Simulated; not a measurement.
AlSiH3F2: results and run times by method

AlSiH3F2 (SMILES [F][AlH2-][SiH+]F) has 7 atoms, and is taken here as neutral and with spin multiplicity 1. A run at the r²SCAN-D4/def2-SVP level (79 basis functions) finished in 2.7 s, on 1 thread of an AMD EPYC 7R43 (Zen 3).

Neighbour distances include: Al–Si 2.50 Å, Si–F 1.61 Å, Al–F 1.65 Å, Si–H 1.48 Å. Single points, computed with an electronic-structure code. Each run used 1 thread of an AMD EPYC 7R43 (Zen 3).

Method     Basis                    Energy (hartree)  HOMO–LUMO gap (eV)  Wall time  Notes
r²SCAN-D4  def2-SVP (79 functions)  −732.99219        2.75                2.7 s      no search from other starts
HF         STO-3G (31 functions)    −722.41957        –                   0.22 s

No ratio is drawn from the two times, since the runs differ in settings.

The r²SCAN-D4/def2-SVP run was launched with:
    dft run input.yaml --threads 1 --pin off --max-ram 2610MiB --events-out events.jsonl --progress --plain --runs-dir runs

Each time is the wall time of a single run on a host shared with other jobs, which makes it rough. The program was a development build of December 2026, and later builds may differ in speed. Unless noted, its times include a search for a lower state from other starts. Results belong to these settings; their convergence is not shown here.
